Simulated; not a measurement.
# How long does PBE0 take for GeH4O4?

GeH4O4 has 9 atoms, and is taken here with a charge of +1 and with spin multiplicity 2. A run at the PBE0-D4/def2-TZVP level (196 basis functions) needed 8.5 s, on 4 threads of an Intel Xeon at 2.7 GHz, building on an earlier run. Every run below took under ten seconds.

Neighbour distances: Ge–O 1.78 Å, O–H 0.98 Å. Single points, computed with an electronic-structure code. Settings: def2-TZVP (196 functions); unrestricted; no search from other starts; started from an earlier run. Each one ran with 4 threads of an Intel Xeon at 2.7 GHz.

| Method | Energy (hartree) | Wall time |
| --- | --- | --- |
| PBE-D4 | −2379.54965 | 3.3 s |
| r²SCAN-D4 | −2380.01247 | 7.5 s |
| PBE0-D4 | −2379.56594 | 8.5 s |

No ratio to PBE-D4 is drawn for r²SCAN-D4 or PBE0-D4, because of a start from an earlier run.

The PBE0-D4 run was launched with `dft run in.yaml --threads 4 --pin off --events-out ev --progress --plain --max-ram 3916MiB`.

Each time is the wall time of a single run on a host shared with other jobs, which makes it rough. The program was a development build of December 2026, and later builds may differ in speed. The results hold for the settings shown, and need not be converged.
